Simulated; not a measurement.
C3H9O3Si at 10 levels of theory: results, times and hardware

C3H9O3Si has 16 atoms, and is taken here as neutral and with spin multiplicity 2. A run at the CCSD(T)/def2-TZVPP level took 32 s, on one NVIDIA H100 GPU and 4 threads of an AMD EPYC 7R13 (Zen 3).

Neighbour distances: Si–O 1.66 Å, C–O 1.40 Å, C–H 1.10 Å. Single points, computed with an electronic-structure code. Settings: def2-TZVPP; unrestricted.

Method     Energy (hartree)  Dipole (D)  Wall time  Hardware                                                Notes
LDA        −631.21516        0.15        1.6 s      8 threads, Intel Xeon Platinum 8488C (Sapphire Rapids)  also forces
PBE-D4     −634.56642        0.17        2.3 s      8 threads, Intel Xeon Platinum 8488C (Sapphire Rapids)  also forces
B97M-V     −634.96541        0.27        6.6 s      8 threads, Intel Xeon Platinum 8488C (Sapphire Rapids)  also forces
r²SCAN-D4  −634.90647        0.25        3.6 s      8 threads, Intel Xeon Platinum 8488C (Sapphire Rapids)  also forces
B3LYP-D4   −635.16033        0.35        4.3 s      8 threads, Intel Xeon Platinum 8488C (Sapphire Rapids)  also forces
PBE0-D4    −634.60970        0.33        4.4 s      8 threads, Intel Xeon Platinum 8488C (Sapphire Rapids)  also forces
ωB97M-V    −634.95492        0.40        8.8 s      8 threads, Intel Xeon Platinum 8488C (Sapphire Rapids)  also forces
B2PLYP     −634.73482        –           5.7 s      8 threads, Intel Xeon Platinum 8488C (Sapphire Rapids)
MP2        −633.91933        –           4.3 s      8 threads, Intel Xeon Platinum 8488C (Sapphire Rapids)
CCSD(T)    −634.01884        –           32 s       1 × NVIDIA H100 + 4 threads, AMD EPYC 7R13 (Zen 3)

No ratio to PBE-D4 is drawn for the higher levels, because of different hardware or settings or searches for a lower state.

The MP2 run was launched with:
    dft run input.yaml --threads 8 --pin off --max-ram 18432MiB --backend cpu --events-out ev --progress --plain --runs-dir out

Times are wall-clock times, each measured once on a host shared with other jobs, which makes it rough. Other jobs may have used the GPU too. The program was a development build of December 2026, and later builds may differ in speed. Unless noted, its times include a search for a lower state from other starts. Results belong to these settings; their convergence is not shown here.
